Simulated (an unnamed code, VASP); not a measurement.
# The cost of calculations on NbSi22O48

The system is a supercell of composition NbSi22O48. A run at the HSE06 level (71 atoms, 1×1×1 k mesh) needed 3.0 min in the unnamed code, on 8 threads of an Intel Xeon Platinum 8259CL (Cascade Lake), building on an earlier run.

Cell: 71 atoms, edges of 10.042, 10.042 and 11.019 Å, angles of 90°, 90° and 120°, 13.55 Å³ per atom. Single points with forces, run with the unnamed code. Settings: a 1×1×1 k mesh; spin-polarised; total moment held. Hardware for each run: 8 threads of an Intel Xeon Platinum 8259CL (Cascade Lake).
- PBE (plane waves to 420 eV with PAW (an earlier set); started from an earlier run): 5.7 s; gap 1.16 eV, largest force 0.018 eV/Å, net moment 1.00 μB
- r²SCAN (plane waves to 500 eV with PAW (an earlier set)): 32 s; gap 1.62 eV, largest force 0.601 eV/Å, net moment 1.00 μB
- HSE06 (plane waves to 420 eV with PAW (an earlier set); started from an earlier run; also populations, field gradients and analysis of states): 3.0 min; gap 2.89 eV, largest force 1.722 eV/Å, net moment 1.00 μB

No ratio to PBE is drawn for r²SCAN or HSE06, since the runs differ in settings. The gap is 1.73 eV wider with HSE06 than with PBE.

The cell is the same as above. Single points with forces, stress and populations, run with VASP 6.6.1. Settings: a 1×1×1 k mesh; spin-polarised; total moment held.
- PBE (plane waves to 520 eV with PAW (Nb_sv, O, Si)): pressure −1.7 GPa, largest force 0.395 eV/Å, net moment 1.00 μB
- r²SCAN (plane waves to 580 eV with PAW (Nb_sv, O, Si); also fields on a grid): pressure −6.9 GPa, largest force 0.395 eV/Å, net moment 1.00 μB

The HSE06 run was launched with `dft run input.yaml --threads 8 --pin off --max-ram 19783MiB --backend cpu --events-out ev --progress --plain --runs-dir out`.

Each time is the wall time of a single run on a host shared with other jobs, which makes it rough. The unnamed code was a development build of December 2026, and later builds may differ in speed. With spin, its times can include a search for a lower state. Gaps lie between the cell's highest filled and lowest empty level on the k mesh. The 1×1×1 mesh is coarse, and a denser one would cost more. The results hold for the settings shown, and need not be converged.
